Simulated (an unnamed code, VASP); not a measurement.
What r²SCAN cost for La4Ni2Si4O6

The system is an interface cell of composition La4Ni2Si4O6. A relaxation of the atoms at the r²SCAN+rVV10 level (16 atoms, 8×8×1 k mesh) finished in 3.5 min in the unnamed code, on 4 threads of an AMD EPYC 9R45 (Zen 5).

Starting cell: 16 atoms, edges of 3.920, 3.920 and 28.385 Å, angles of 90°, 90° and 120°. Relaxation of the atoms, run with the unnamed code. Settings: plane waves to 500 eV with PAW (an earlier set); an 8×8×1 k mesh; no spin polarisation. r²SCAN+rVV10 took 3.5 min on 4 threads of an AMD EPYC 9R45 (Zen 5). Result: no gap.

Another structure of this composition, at the start: 16 atoms, edges of 3.922, 3.922 and 28.742 Å, angles of 90°, 90° and 120°. Relaxation of the atoms, run with VASP 6.6.1. Settings: plane waves to 520 eV with PAW (La, Ni, O, Si); an 8×8×1 k mesh; no spin polarisation; PBE-D3(BJ). Result: no gap.

The r²SCAN+rVV10 run was launched with:
    dft run input.yaml --threads 4 --pin off --max-ram 11264MiB --backend cpu --events-out ev --progress --plain --runs-dir out

Times are wall-clock times, each measured once on a host shared with other jobs, which makes it rough. The times of the unnamed code are those of a development build of December 2026. The results hold for the settings shown, and need not be converged.
